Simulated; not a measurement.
# How long does PBE0 take for C2H10O2Si2W?

C2H10O2Si2W has 17 atoms, and is taken here with a charge of −1 and with spin multiplicity 2. A run at the PBE0-D4/def2-TZVPD level (373 basis functions) took 29 s, on 4 threads of an Arm Neoverse V2. Every run below took under a minute.

Neighbour distances include: W–O 1.72 Å, W–C 2.10 Å, Si–C 1.89 Å, Si–H 1.49 to 1.50 Å. Single points, computed with an electronic-structure code. Settings: def2-TZVPD (373 functions); unrestricted; no search from other starts; core potential. Each one ran with 4 threads of an Arm Neoverse V2.

| Method | Energy (hartree) | Wall time | Notes |
| --- | --- | --- | --- |
| PBE-D4 | −878.51907 | 16 s | started from an earlier run |
| PBE0-D4 | −878.51805 | 29 s |  |

No ratio is drawn from the two times, since the runs differ in settings. The highest filled level lies above zero in at least one run, where the extra charge is then held only by the finite basis.

The PBE0-D4 run was launched with `dft run in.yaml --threads 4 --pin off --events-out ev --progress --plain --max-ram 4787MiB`.

Times are wall-clock times, each measured once on a host shared with other jobs, which makes it rough. The program was a development build of December 2026, and later builds may differ in speed. Results belong to these settings; their convergence is not shown here.
